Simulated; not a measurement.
What PBE and CCSD(T) cost for Na4Li4

Na4Li4 has 8 atoms, and is taken here with a charge of +1 and with spin multiplicity 2. A run at the CCSD(T)/def2-SVP level (96 basis functions) needed 21 s, on 4 threads of an Intel Xeon 6975P-C (Granite Rapids), building on an earlier run. Every run below took under a minute.

Neighbour distances: Na–Na 3.71 to 3.76 Å, Na–Li 3.17 to 3.61 Å, Li–Li 2.75 to 3.12 Å. Single points, run with an electronic-structure code. Settings: unrestricted; no search from other starts; started from an earlier run. Each run used 4 threads of an Intel Xeon 6975P-C (Granite Rapids).

Method    Basis                      Energy (hartree)  Correlation energy (hartree)  Wall time  Notes
LDA       def2-TZVP (184 functions)  −675.20587        –                             1.2 s
PBE       def2-TZVP (184 functions)  −678.58567        –                             2.6 s      also forces
r²SCAN    def2-TZVP (184 functions)  −678.98420        –                             12 s
HF        def2-TZVP (184 functions)  −677.10124        –                             4.7 s
PBE0      def2-TZVP (184 functions)  −678.65779        –                             4.2 s
PBE-QIDH  def2-TZVP (184 functions)  −678.51115        –                             6.0 s      4 frozen orbitals
MP2       def2-TZVP (184 functions)  −677.95418        −0.85289                      3.3 s      4 frozen orbitals
CCSD(T)   def2-SVP (96 functions)    −676.97030        −0.12957                      21 s       4 frozen orbitals

No ratio to PBE/def2-TZVP is drawn for the higher levels, since the runs differ in settings. ⟨S²⟩ of the unrestricted determinant reaches 1.39, against 0.75 for a pure spin state.

The CCSD(T)/def2-SVP run was launched with:
    dft run in.yaml --threads 4 --pin off --events-out ev --progress --plain --max-ram 4787MiB

Each time is the wall time of a single run on a shared host, where other jobs can slow it. The program was a development build of December 2026, and later builds may differ in speed. Results belong to these settings; their convergence is not shown here.
